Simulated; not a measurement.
# What PBE and CCSD(T) cost for Ge2Si2

Ge2Si2 has 4 atoms, and is taken here as neutral and with spin multiplicity 3, which need not be its ground state. A run at the CCSD(T)/def2-TZVPP level (180 basis functions) needed 35 s, on 4 threads of an Arm Neoverse V2, building on an earlier run.

Neighbour distances: Ge–Si 2.34 Å, Si–Si 2.56 Å. Single points, computed with an electronic-structure code. Settings: unrestricted; no search from other starts. Each one ran with 4 threads of an Arm Neoverse V2.

| Method | Basis | Energy (hartree) | Correlation energy (hartree) | Wall time | Notes |
| --- | --- | --- | --- | --- | --- |
| PBE-D4 | def2-TZVP (170 functions) | −4732.06698 | – | 3.4 s | started from an earlier run |
| r²SCAN-D4 | def2-TZVP (170 functions) | −4732.89514 | – | 11 s | started from an earlier run |
| HF | 6-31G (80 functions) | −4727.74454 | – | 2.8 s |  |
| B3LYP-D4 | def2-TZVP (170 functions) | −4733.09169 | – | 7.5 s | started from an earlier run |
| BHLYP-D4 | def2-TZVP (170 functions) | −4732.91303 | – | 8.0 s | started from an earlier run |
| PBE0-D4 | def2-TZVP (170 functions) | −4732.20460 | – | 8.0 s | started from an earlier run |
| MP2 | def2-TZVP (170 functions) | −4729.21252 | −0.68018 | 6.0 s | 28 frozen orbitals; started from an earlier run |
| CCSD(T) | def2-TZVPP (180 functions) | −4729.25933 | −0.72685 | 35 s | 28 frozen orbitals; started from an earlier run |

No ratio to PBE-D4/def2-TZVP is drawn for the higher levels, because of different settings or a start from an earlier run. ⟨S²⟩ of the unrestricted determinant reaches 2.20, against 2.00 for a pure spin state.

The CCSD(T)/def2-TZVPP run was launched with `dft run in.yaml --threads 4 --pin off --events-out ev --progress --plain --max-ram 4787MiB`.

Each time is the wall time of a single run on a host shared with other jobs, which makes it rough. The times of the program are those of a development build of December 2026. Results belong to these settings; their convergence is not shown here.
